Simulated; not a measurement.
# CH5BO2Si at 8 levels of theory: results, times and hardware

CH5BO2Si (SMILES OC[SiH]1BO1) has 10 atoms, and is taken here as neutral and with spin multiplicity 1. A run at the CCSD(T)/def2-TZVPP level (236 basis functions) needed 1.8 min, on 4 threads of an Arm Neoverse V1. Every run below took under five minutes.

Neighbour distances include: Si–O 1.76 Å, Si–C 1.88 Å, B–Si 1.90 Å, C–O 1.42 Å. Single points, computed with an electronic-structure code. Each run used 4 threads of an Arm Neoverse V1.

| Method | Basis | Energy (hartree) | Correlation energy (hartree) | HOMO–LUMO gap (eV) | Dipole (D) | Wall time | Notes |
| --- | --- | --- | --- | --- | --- | --- | --- |
| PBE-D4 | def2-TZVPP (236 functions) | −505.61445 | – | 3.68 | 0.93 | 2.3 s | also forces |
| r²SCAN-D4 | def2-TZVPP (236 functions) | −505.87052 | – | 4.19 | 1.02 | 4.3 s | also forces |
| PBE0-D4 | def2-TZVPP (236 functions) | −505.64802 | – | 5.87 | – | 2.6 s |  |
| ωB97M-V | def2-TZVPP (236 functions) | −505.91305 | – | 9.97 | 1.21 | 10 s | also forces |
| ωB97X-V | def2-TZVPP (236 functions) | −505.89485 | – | 10.37 | – | 7.0 s |  |
| B2PLYP | def2-TZVPP (236 functions) | −505.73014 | – | – | – | 4.8 s | 9 frozen orbitals |
| MP2 | def2-QZVPP (448 functions) | −505.16519 | −0.92409 | – | – | 19 s | 9 frozen orbitals |
| CCSD(T) | def2-TZVPP (236 functions) | −505.15007 | −0.92826 | – | – | 1.8 min | 9 frozen orbitals |

On like hardware and at like settings, r²SCAN-D4/def2-TZVPP took about 1.9 times as long as PBE-D4/def2-TZVPP, and ωB97M-V/def2-TZVPP about 4.4 times. No ratio to PBE-D4/def2-TZVPP is drawn for the other higher levels, since the runs differ in settings.

The CCSD(T)/def2-TZVPP run was launched with `dft run in.yaml --threads 4 --pin off --events-out ev --progress --plain --max-ram 10444MiB`.

Each time is the wall time of a single run on a host shared with other jobs, which makes it rough. The program was a development build of December 2026, and later builds may differ in speed. Unless noted, its times include a search for a lower state from other starts. Results belong to these settings; their convergence is not shown here.
